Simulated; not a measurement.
# In5Al3N8 at 2 levels of theory: results, times and hardware

The system is a periodic cell of composition In5Al3N8. A run at the HSE06 level (192 atoms, 1×1×1 k mesh) took 2.8 min, on one NVIDIA GB200 GPU and 8 threads of an Arm Neoverse V2. Every run below took under five minutes.

Cell: 192 atoms, space group P1, edges of 13.471, 17.530 and 10.890 Å, angles of 90°, 13.39 Å³ per atom. Single points with forces, populations and analysis of states, computed with an electronic-structure code. Settings: a 1×1×1 k mesh; no spin polarisation. Hardware for each run: one NVIDIA GB200 GPU and 8 threads of an Arm Neoverse V2.

| Method | Basis | Gap (eV) | Largest force (eV/Å) | Wall time |
| --- | --- | --- | --- | --- |
| r²SCAN | PAW, 500 eV | 1.26 | 0.187 | 10 s |
| HSE06 | PAW, 420 eV | 1.99 | 0.170 | 2.8 min |

No ratio is drawn from the two times, since the runs differ in settings.

The HSE06 run was launched with `dft run in.yaml --threads 8 --pin off --max-ram 118750MiB --runs-dir r --events-out ev --progress --plain --backend cuda --devices 0, --max-vram 170GiB`.

Each time is the wall time of a single run on a shared host, where other jobs can slow it. Other jobs may have used the GPU too. The program was a development build of December 2026, and later builds may differ in speed. Gaps are read on the k mesh, which can miss the band edges. The results hold for the settings shown, and need not be converged.
